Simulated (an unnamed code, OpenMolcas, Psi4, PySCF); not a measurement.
# How long does full CI take for MgH2?

MgH2 has 3 atoms, and is taken here as neutral and with spin multiplicity 1. A run at the full CI/cc-pVQZ level (119 basis functions) took 82 s in the unnamed code, on one NVIDIA H100 GPU and 2 threads of an AMD EPYC 7R13 (Zen 3).

Neighbour distances: Mg–H 2.00 Å. Single points, computed with the unnamed code. Settings: cc-pVQZ (119 functions).

| Method | Energy (hartree) | Correlation energy (hartree) | Wall time | Hardware | Notes |
| --- | --- | --- | --- | --- | --- |
| PBE | −201.07776 | – | 11 s | 1 × NVIDIA H100 + 2 threads, AMD EPYC 7R13 (Zen 3) | unrestricted |
| r²SCAN | −201.17166 | – | 8.0 s | 1 × NVIDIA H100 + 2 threads, AMD EPYC 7R13 (Zen 3) | unrestricted |
| HF | −200.70159 | – | 2.9 s | 1 thread, AMD EPYC 7R13 (Zen 3) | unrestricted |
| B3LYP | −201.23645 | – | 8.5 s | 1 × NVIDIA H100 + 2 threads, AMD EPYC 7R13 (Zen 3) | unrestricted |
| PBE0 | −201.09680 | – | 7.5 s | 1 × NVIDIA H100 + 2 threads, AMD EPYC 7R13 (Zen 3) | unrestricted |
| ωB97M-V | −201.18544 | – | 6.0 s | 1 × NVIDIA H100 + 2 threads, AMD EPYC 7R13 (Zen 3) | unrestricted |
| B2PLYP | −201.09040 | – | 11 s | 1 × NVIDIA H100 + 2 threads, AMD EPYC 7R13 (Zen 3) | 5 frozen orbitals; unrestricted |
| RPA@PBE | −200.84802 | −0.15710 | 16 s | 1 × NVIDIA H100 + 2 threads, AMD EPYC 7R13 (Zen 3) | 5 frozen orbitals; unrestricted |
| CCSD(T) | −200.78060 | −0.08272 | 3.6 s | 1 thread, AMD EPYC 7R13 (Zen 3) | 5 frozen orbitals |
| CCSDT(Q) | −200.78079 | −0.08291 | 8.5 s | 1 × NVIDIA H100 + 2 threads, AMD EPYC 7R13 (Zen 3) | 5 frozen orbitals |
| full CI | −200.78080 | – | 82 s | 1 × NVIDIA H100 + 2 threads, AMD EPYC 7R13 (Zen 3) | 5 frozen orbitals |

No ratio to PBE is drawn for the higher levels, because of different hardware or settings or searches for a lower state. ⟨S²⟩ of the unrestricted determinant reaches 0.45, against 0.00 for a pure spin state. CCSDT(Q) lies 0.19 millihartree below CCSD(T). A busy host probably lengthened several of these runs.

Another geometry was used too. Neighbour distances: Mg–H 1.63 Å. Single points, run with PySCF 2.14.0. Settings: ccECP-cc-pVDZ (23 functions); core potential. Hardware for each run: 1 thread of an Arm Neoverse V1.

| Method | Energy (hartree) | Correlation energy (hartree) | HOMO–LUMO gap (eV) |
| --- | --- | --- | --- |
| PBE | −1.97628 | – | 4.90 |
| r²SCAN | −1.98168 | – | 5.72 |
| B3LYP | −1.99847 | – | 6.28 |
| B2PLYP | −1.97375 | – | – |
| MP2 | −1.95276 | −0.04599 | – |
| CISD | −1.96717 | −0.06040 | – |
| CCSD(T) | −1.96863 | −0.06185 | – |
| CCSDT | −1.96876 | −0.06199 | – |

No ratio to PBE is drawn for the higher levels, because of a very short run.

The geometry is the same as just above. Single points, run with Psi4 1.11.

| Method | Basis | Energy (hartree) | Correlation energy (hartree) | HOMO–LUMO gap (eV) | Notes |
| --- | --- | --- | --- | --- | --- |
| HF | def2-SVP (28 functions) | −200.65613 | – | 11.81 | also forces |
| ωB97M-V | cc-pVTZ (62 functions) | −201.21769 | – | 9.84 |  |
| B2PLYP | cc-pVTZ (62 functions) | −201.12881 | – | – | 1 frozen orbital; density fitting for correlation |
| MP2 | def2-SVP (28 functions) | −200.70855 | −0.05242 | – | 1 frozen orbital |
| MP3 | cc-pVTZ (62 functions) | −200.82684 | −0.09137 | – | 1 frozen orbital |

No ratio to HF/def2-SVP is drawn for the higher levels, since the runs differ in hardware or settings.

Neighbour distances: Mg–H 1.63 Å. Single points, computed with OpenMolcas 26.06. Settings: STO-3G (11 functions). Each run used 1 thread of an Arm Neoverse V1.

| Method | Energy (hartree) | Correlation energy (hartree) | HOMO–LUMO gap (eV) | Notes |
| --- | --- | --- | --- | --- |
| PBE | −198.55774 | – | 9.03 |  |
| r²SCAN | −198.66686 | – | 9.83 |  |
| HF | −198.21382 | – | 19.40 |  |
| B3LYP | −198.71521 | – | 10.95 |  |
| B2PLYP | −198.57756 | – | – | 1 frozen orbital |
| MP2 | −198.25457 | −0.04075 | – | 1 frozen orbital |
| CISD | −198.26481 | −0.05099 | – | 1 frozen orbital |

No ratio to PBE is drawn for the higher levels, because of a very short run.

The full CI/cc-pVQZ run was launched with `dft run in.yaml --threads 2 --pin off --events-out ev --progress --plain --max-ram 24576MiB --backend cuda --devices 0, --max-vram 18GiB`.

Each time is the wall time of a single run on a host shared with other jobs, which makes it rough. Other jobs may have used the GPU too. The unnamed code was a development build of December 2026, and later builds may differ in speed. Unless noted, its times include a search for a lower state from other starts. The results hold for the settings shown, and need not be converged.
